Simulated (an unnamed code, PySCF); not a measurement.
# How long does CCSD(T) take for C5H6N2SSi?

C5H6N2SSi (SMILES c1cnc2c(c1)N[SiH2]S2) has 15 atoms, and is taken here as neutral and with spin multiplicity 1. A run at the CCSD(T)/def2-SVP level (164 basis functions) finished in 61 s in the unnamed code, on 4 threads of an Arm Neoverse V1.

Neighbour distances include: Si–S 2.16 Å, C–S 1.81 Å, Si–N 1.76 Å, C–N 1.31 to 1.39 Å. Single points, run with the unnamed code. Hardware for each run: 4 threads of an Arm Neoverse V1.
- MP2 (def2-TZVPP, 385 functions; 17 frozen orbitals): 18 s; energy −989.84760 hartree, correlation energy −1.47022 hartree
- CCSD(T) (def2-SVP, 164 functions; 17 frozen orbitals): 61 s; energy −989.09107 hartree, correlation energy −1.29319 hartree

No ratio is drawn from the two times, since the runs differ in settings.

Another geometry was used too. Neighbour distances include: Si–S 2.15 Å, C–S 1.76 Å, Si–N 1.73 Å, C–N 1.31 to 1.38 Å. TDDFT calculation with polarisability, run with PySCF 2.14.0 (with in-house routines). Settings: def2-SVPD (239 functions); density fitting; PBE0 (8 singlets and 3 triplets). Result: lowest singlet excitation 4.49 eV, HOMO–LUMO gap 5.33 eV.

Neighbour distances include: Si–S 2.15 Å, C–S 1.76 Å, Si–N 1.73 Å, C–N 1.31 to 1.38 Å. Single point, run with the unnamed code. Settings: def2-SVP (164 functions); no search from other starts. r²SCAN-D4 took 2.9 s on 4 threads of an Arm Neoverse V1. Result: energy −990.72561 hartree.

The CCSD(T)/def2-SVP run was launched with `dft run input.yaml --threads 4 --pin off --max-ram 7830MiB --events-out events.jsonl --progress --plain --runs-dir runs`.

Each time is the wall time of a single run on a shared host, where other jobs can slow it. The unnamed code was a development build of December 2026, and later builds may differ in speed. Unless noted, its times include a search for a lower state from other starts. Results belong to these settings; their convergence is not shown here.
